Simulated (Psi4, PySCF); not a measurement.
# Timings for BPH3Cl: PBE, MP2 and more

BPH3Cl (SMILES PBCl) has 6 atoms, and is taken here as neutral and with spin multiplicity 1. A run at the MP2/def2-SVPD level (95 basis functions) needed 6.0 s in Psi4, on 1 thread of an AMD EPYC 7R13 (Zen 3).

Neighbour distances: B–Cl 1.70 Å, B–P 1.88 Å, P–H 1.38 Å, B–H 1.17 Å. Single points, computed with Psi4 1.11.

| Method | Basis | Energy (hartree) | Correlation energy (hartree) | HOMO–LUMO gap (eV) | Dipole (D) | Wall time | Hardware | Notes |
| --- | --- | --- | --- | --- | --- | --- | --- | --- |
| PBE | 6-31+G* (68 functions) | −827.78862 | – | 3.89 | 0.97 | 24 s | 1 thread, AMD EPYC 7R43 (Zen 3) | also forces |
| HF | def2-SVP (65 functions) | −826.42382 | – | 12.17 | 0.95 | 2.1 s | 1 thread, AMD EPYC 7B13 (Zen 3) |  |
| HSE06 | def2-SVPD (95 functions) | −827.68568 | – | 5.10 | 0.87 | 22 s | 1 thread, Intel Xeon 6975P-C (Granite Rapids) |  |
| PBE0 | def2-SVP (65 functions) | −827.63842 | – | 5.96 | 0.87 | 11 s | 1 thread, AMD EPYC 7B13 (Zen 3) | also forces |
| ωB97X | aug-cc-pVDZ (104 functions) | −828.22309 | – | 10.36 | 0.93 | 1.8 min | 1 thread, AMD EPYC 7R43 (Zen 3) | also forces |
| PBE0-2 | 6-31G** (68 functions) | −830.86422 | – | – | – | 27 s | 1 thread, AMD EPYC 7R43 (Zen 3) | 11 frozen orbitals; unrestricted; ZORA; density fitting; density fitting for correlation; Cartesian functions |
| MP2 | def2-SVPD (95 functions) | −826.79502 | −0.36162 | – | – | 6.0 s | 1 thread, AMD EPYC 7R13 (Zen 3) | 11 frozen orbitals |

No ratio to PBE/6-31+G* is drawn for the higher levels, since the runs differ in hardware or settings.

Another geometry was used too. Neighbour distances: B–Cl 1.75 Å, B–P 1.89 Å, P–H 1.42 Å, B–H 1.21 Å. NMR calculations, run with PySCF 2.14.0 (with in-house routines). Settings: pcSseg-2 (164 functions); density fitting. Hardware for each run: 1 thread of an Arm Neoverse V1.

| Method | Mean H shielding (ppm) | HOMO–LUMO gap (eV) |
| --- | --- | --- |
| PBE | 26.19 | 3.80 |
| B3LYP | 26.61 | 5.43 |

Another geometry was used too. Neighbour distances: B–Cl 1.80 Å, B–P 1.89 Å, P–H 1.43 Å, B–H 1.18 Å. Single point, run with Psi4 1.11. Settings: cc-pVDZ (65 functions). CCSD(T) (11 frozen orbitals) took 9.9 s on 1 thread of an AMD EPYC 9R45 (Zen 5). Result: energy −827.10108 hartree, correlation energy −0.39722 hartree.

The MP2/def2-SVPD run was launched with `psi4 --qcschema input.json -n 1 --memory 1600MB`.

Times are wall-clock times, each measured once on a shared host, where other jobs can slow it. Results belong to these settings; their convergence is not shown here.
